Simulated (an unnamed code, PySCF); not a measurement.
# The cost of calculations on C6H8FN

C6H8FN (SMILES N#CC=CCCCF) has 16 atoms, and is taken here as neutral and with spin multiplicity 1.

Neighbour distances: C–F 1.37 Å, C–N 1.15 Å, C–C 1.33 to 1.53 Å, C–H 1.08 to 1.10 Å. Single points, run with the unnamed code. Each one ran with 4 threads of an Arm Neoverse V1.

| Method | Basis | Energy (hartree) | Wall time | Notes |
| --- | --- | --- | --- | --- |
| r²SCAN-D4 | def2-SVP (152 functions) | −387.49828 | 2.4 s | no search from other starts |
| HF | STO-3G (48 functions) | −380.81612 | 0.22 s |  |

No ratio is drawn from the two times, since the runs differ in settings.

Neighbour distances: C–F 1.37 Å, C–N 1.15 Å, C–C 1.33 to 1.53 Å, C–H 1.08 to 1.10 Å. NMR calculation with field gradients and fields on a grid, computed with PySCF 2.14.0 (with in-house routines). Settings: pcSseg-1 (176 functions); density fitting; PBE0. Result: mean C shielding 94.7 ppm, mean H shielding 27.93 ppm, HOMO–LUMO gap 6.61 eV.

The r²SCAN-D4/def2-SVP run was launched with `dft run input.yaml --threads 4 --pin off --max-ram 7830MiB --events-out events.jsonl --progress --plain --runs-dir runs`.

Times are wall-clock times, each measured once on a host shared with other jobs, which makes it rough. The unnamed code was a development build of December 2026, and later builds may differ in speed. Unless noted, its times include a search for a lower state from other starts. The results hold for the settings shown, and need not be converged.
